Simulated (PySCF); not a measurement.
# What ωB97X and B3LYP cost for CHNSm

CHNSm has 4 atoms, and is taken here with a charge of +2 and with spin multiplicity 1. A run at the B3LYP level (64 basis functions) needed 1.7 s in PySCF, on 2 threads of an Arm Neoverse V1, building on an earlier run. Every run below took under ten seconds.

Neighbour distances: Sm–N 2.53 Å, C–N 1.15 Å, C–H 1.09 Å. Single points with forces, computed with PySCF 2.14.0. Settings: Sm lcecp-0-SVP with ECP52, N def2-SVP, C def2-SVP, H def2-SVP (64 functions); density fitting; 6 f electrons in the core, outside the multiplicity; started from an earlier run. Hardware for each run: 2 threads of an Arm Neoverse V1.

| Method | Energy (hartree) | HOMO–LUMO gap (eV) | Wall time |
| --- | --- | --- | --- |
| B3LYP | −121.65833 | 8.25 | 1.7 s |
| ωB97X | −121.63677 | 13.62 | 2.2 s |

No ratio is drawn from the two times, because of a start from an earlier run.

The B3LYP run was launched with `OMP_NUM_THREADS=2 python run.py`.

Times are wall-clock times, each measured once on a shared host, where other jobs can slow it. Results belong to these settings; their convergence is not shown here.
